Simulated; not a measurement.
# Timings for GeNH3: PBE, CCSDT(Q) and more

GeNH3 has 5 atoms, and is taken here with a charge of +1 and with spin multiplicity 2. A run at the CCSDT(Q)/cc-pVTZ level (115 basis functions) finished in 43 s, on one NVIDIA H100 GPU and 2 threads of an AMD EPYC 7R13 (Zen 3).

Neighbour distances: Ge–N 1.82 Å, Ge–H 1.60 Å, N–H 1.01 Å. Single points, computed with an electronic-structure code. Settings: cc-pVTZ (115 functions); unrestricted.

| Method | Energy (hartree) | Correlation energy (hartree) | Wall time | Hardware | Notes |
| --- | --- | --- | --- | --- | --- |
| LDA | −2129.65077 | – | 5.0 s | 1 × NVIDIA H100 + 2 threads, AMD EPYC 7R13 (Zen 3) |  |
| PBE | −2132.90216 | – | 4.1 s | 1 × NVIDIA H100 + 2 threads, AMD EPYC 7R13 (Zen 3) |  |
| r²SCAN | −2133.24131 | – | 7.0 s | 1 × NVIDIA H100 + 2 threads, AMD EPYC 7R13 (Zen 3) | also forces |
| HF | −2131.31857 | – | 8.5 s | 1 thread, AMD EPYC 7R13 (Zen 3) |  |
| B3LYP | −2133.33281 | – | 6.0 s | 1 × NVIDIA H100 + 2 threads, AMD EPYC 7R13 (Zen 3) |  |
| PBE0 | −2132.95413 | – | 8.0 s | 1 × NVIDIA H100 + 2 threads, AMD EPYC 7R13 (Zen 3) | also forces |
| ωB97M-V | −2133.13954 | – | 14 s | 1 × NVIDIA H100 + 2 threads, AMD EPYC 7R13 (Zen 3) | also forces |
| B2PLYP | −2132.82848 | – | 14 s | 1 × NVIDIA H100 + 2 threads, AMD EPYC 7R13 (Zen 3) | 15 frozen orbitals |
| RPA@PBE | −2131.79712 | −0.51786 | 8.5 s | 1 × NVIDIA H100 + 2 threads, AMD EPYC 7R13 (Zen 3) | 15 frozen orbitals |
| CCSD(T) | −2131.64549 | −0.32689 | 6.0 s | 1 × NVIDIA H100 + 2 threads, AMD EPYC 7R13 (Zen 3) | 15 frozen orbitals; also forces |
| CCSDT(Q) | −2131.64720 | −0.32861 | 43 s | 1 × NVIDIA H100 + 2 threads, AMD EPYC 7R13 (Zen 3) | 15 frozen orbitals |

No ratio to PBE is drawn for the higher levels, because of different settings or searches for a lower state. CCSDT(Q) lies 1.71 millihartree below CCSD(T). A busy host probably lengthened the run of B3LYP.

Another geometry was used too. Neighbour distances: Ge–N 1.85 Å, Ge–H 1.56 Å, N–H 1.01 Å. Single points, run with an electronic-structure code. Settings: cc-pVDZ (56 functions). Hardware for each run: 1 thread of an Arm Neoverse V1.

| Method | Energy (hartree) | Correlation energy (hartree) | Wall time | Notes |
| --- | --- | --- | --- | --- |
| PBE | −2132.80621 | – | 3.0 s | unrestricted |
| MP2 | −2131.45623 | −0.24043 | 4.9 s | 15 frozen orbitals; restricted open-shell; also forces |

No cost ratio is given, since the runs differ in settings.

The CCSDT(Q)/cc-pVTZ run was launched with `dft run in.yaml --threads 2 --pin off --events-out ev --progress --plain --max-ram 16896MiB --backend cuda --devices 0, --max-vram 18GiB`.

Each time is the wall time of a single run on a shared host, where other jobs can slow it. Other jobs may have used the GPU too. The times of the program are those of a development build of December 2026. Unless noted, its times include a search for a lower state from other starts. The results hold for the settings shown, and need not be converged.
